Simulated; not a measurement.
# C3H5ClO: results and run times by method

C3H5ClO (SMILES CC=C(O)Cl) has 10 atoms, and is taken here as neutral and with spin multiplicity 1. A run at the CCSD(T)/def2-TZVPP level (236 basis functions) took 2.0 min, on 4 threads of an Arm Neoverse V1. Every run below took under five minutes.

Neighbour distances include: C–Cl 1.74 Å, C–O 1.35 Å, C–C 1.33 to 1.49 Å, O–H 0.96 Å. Single points, computed with an electronic-structure code. Each run used 4 threads of an Arm Neoverse V1.

| Method | Basis | Energy (hartree) | Correlation energy (hartree) | HOMO–LUMO gap (eV) | Dipole (D) | Wall time | Notes |
| --- | --- | --- | --- | --- | --- | --- | --- |
| PBE-D4 | def2-TZVPP (236 functions) | −652.40919 | – | 4.92 | 0.60 | 2.2 s | also forces |
| r²SCAN-D4 | def2-TZVPP (236 functions) | −652.68716 | – | 5.47 | 0.61 | 4.6 s | also forces |
| B3LYP-D4 | def2-TZVPP (236 functions) | −652.85435 | – | 6.64 | 0.52 | 3.9 s | also forces |
| PBE0-D4 | def2-TZVPP (236 functions) | −652.45628 | – | 7.17 | – | 2.5 s |  |
| ωB97X-V | def2-TZVPP (236 functions) | −652.69446 | – | 11.60 | – | 6.5 s |  |
| B2PLYP | def2-TZVPP (236 functions) | −652.53593 | – | – | – | 4.6 s | 9 frozen orbitals |
| MP2 | def2-QZVPP (448 functions) | −651.95912 | −0.99615 | – | – | 19 s | 9 frozen orbitals |
| CCSD(T) | def2-TZVPP (236 functions) | −651.94676 | −1.00541 | – | – | 2.0 min | 9 frozen orbitals |

On like hardware and at like settings, r²SCAN-D4/def2-TZVPP took about 2.1 times as long as PBE-D4/def2-TZVPP, and B3LYP-D4/def2-TZVPP about 1.8 times. No ratio to PBE-D4/def2-TZVPP is drawn for the other higher levels, since the runs differ in settings.

The CCSD(T)/def2-TZVPP run was launched with `dft run in.yaml --threads 4 --pin off --events-out ev --progress --plain --max-ram 10444MiB`.

Times are wall-clock times, each measured once on a host shared with other jobs, which makes it rough. The program was a development build of December 2026, and later builds may differ in speed. Unless noted, its times include a search for a lower state from other starts. Results belong to these settings; their convergence is not shown here.
